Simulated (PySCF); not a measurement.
Timings for C3H8B: ωB97X-D and PBE0

C3H8B (SMILES [BH3-]CC=C) has 12 atoms, and is taken here with a charge of −1 and with spin multiplicity 1. An NMR calculation at the PBE0/pcSseg-1 level (108 basis functions) took 8.4 s in PySCF, on 1 thread of an Arm Neoverse N1. Every run below took under a minute.

Neighbour distances: C–C 1.34 to 1.48 Å, B–C 1.67 Å, C–H 1.10 to 1.11 Å, B–H 1.25 Å. TDDFT calculation with polarisability, computed with PySCF 2.14.0 (with in-house routines). Settings: def2-SVPD (144 functions); density fitting; continuum solvent, chloroform. ωB97X-D (6 singlets) took 16 s on 1 thread of an Arm Neoverse N1. Result: lowest singlet excitation 6.27 eV, HOMO–LUMO gap 10.27 eV.

The geometry is the same as above. NMR calculation, run with PySCF 2.14.0 (with in-house routines). Settings: pcSseg-1 (108 functions); density fitting; continuum solvent, dichloromethane. PBE0 took 8.4 s on 1 thread of an Arm Neoverse N1. Result: mean C shielding 84.1 ppm, mean H shielding 28.83 ppm, HOMO–LUMO gap 7.18 eV.

Each time is the wall time of a single run on a shared host, where other jobs can slow it. The results hold for the settings shown, and need not be converged.
